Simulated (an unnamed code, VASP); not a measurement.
# CrGaAs2: results and run times by method

The system is a crystal of composition CrGaAs2. A run at the r²SCAN level (4 atoms, 6×6×6 k mesh) finished in 27 min in VASP, with 1 MPI rank on an AMD EPYC 7R13 (Zen 3).

Starting cell: 4 atoms, space group R3m, edges of 7.113 Å, angles of 33.6°, 24.50 Å³ per atom. Relaxation of cell and atoms, computed with the unnamed code. Further output: populations and fields on a grid. Settings: plane waves to 420 eV with PAW; a 12×12×12 k mesh; spin-polarised; PBEsol. Result: relaxed volume 22.12 Å³/atom, no gap, net moment 3.00 μB.

Another cell: 4 atoms, space group R3m, edges of 7.119 Å, angles of 33.6°, 24.56 Å³ per atom. Single point with forces, stress and populations, computed with VASP 6.6.1. Settings: plane waves to 550 eV with PAW (As, Cr_pv, Ga_d); a 6×6×6 k mesh; spin-polarised. r²SCAN took 27 min with 1 MPI rank on an AMD EPYC 7R13 (Zen 3). Result: no gap, pressure −4.4 GPa, largest force 0.202 eV/Å, net moment 3.00 μB.

The time of r²SCAN includes a first step with PBE, which took 6.4 min. A busy host probably lengthened the run of r²SCAN.

Each step of the r²SCAN run was launched with `mpirun -np 1 vasp_std > vasp.out`.

Each time is the wall time of a single run on a shared host, where other jobs can slow it. The unnamed code was a development build of December 2026. The results hold for the settings shown, and need not be converged.
